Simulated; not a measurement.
# The cost of calculations on CH2ClSn

CH2ClSn (SMILES Cl[CH]=[SnH]) has 5 atoms, and is taken here as neutral and with spin multiplicity 2. A run at the CCSD(T)/def2-SVP level (68 basis functions) needed 14 s, on 1 thread of an Intel Xeon Platinum 8259CL (Cascade Lake).

Neighbour distances: Sn–C 2.21 Å, C–Cl 1.74 Å, Sn–H 1.82 Å, C–H 1.11 Å. Single points, run with an electronic-structure code. Settings: unrestricted; core potential. Each run used 1 thread of an Intel Xeon Platinum 8259CL (Cascade Lake).

| Method | Basis | Energy (hartree) | Correlation energy (hartree) | Wall time | Notes |
| --- | --- | --- | --- | --- | --- |
| MP2 | def2-TZVPP (151 functions) | −712.47765 | −0.63779 | 15 s | 10 frozen orbitals |
| CCSD(T) | def2-SVP (68 functions) | −712.02087 | −0.39393 | 14 s | 10 frozen orbitals |

No ratio is drawn from the two times, since the runs differ in settings.

Another geometry was used too. Neighbour distances: Sn–C 2.19 Å, C–Cl 1.69 Å, Sn–H 1.80 Å, C–H 1.09 Å. Single point, run with an electronic-structure code. Settings: def2-SVP (68 functions); unrestricted; no search from other starts; core potential. r²SCAN-D4 took 2.9 s on 1 thread of an Intel Xeon Platinum 8259CL (Cascade Lake). Result: energy −713.57226 hartree.

The CCSD(T)/def2-SVP run was launched with `dft run input.yaml --threads 1 --pin off --max-ram 2610MiB --events-out events.jsonl --progress --plain --runs-dir runs`.

Each time is the wall time of a single run on a host shared with other jobs, which makes it rough. The program was a development build of December 2026, and later builds may differ in speed. Unless noted, its times include a search for a lower state from other starts. The results hold for the settings shown, and need not be converged.
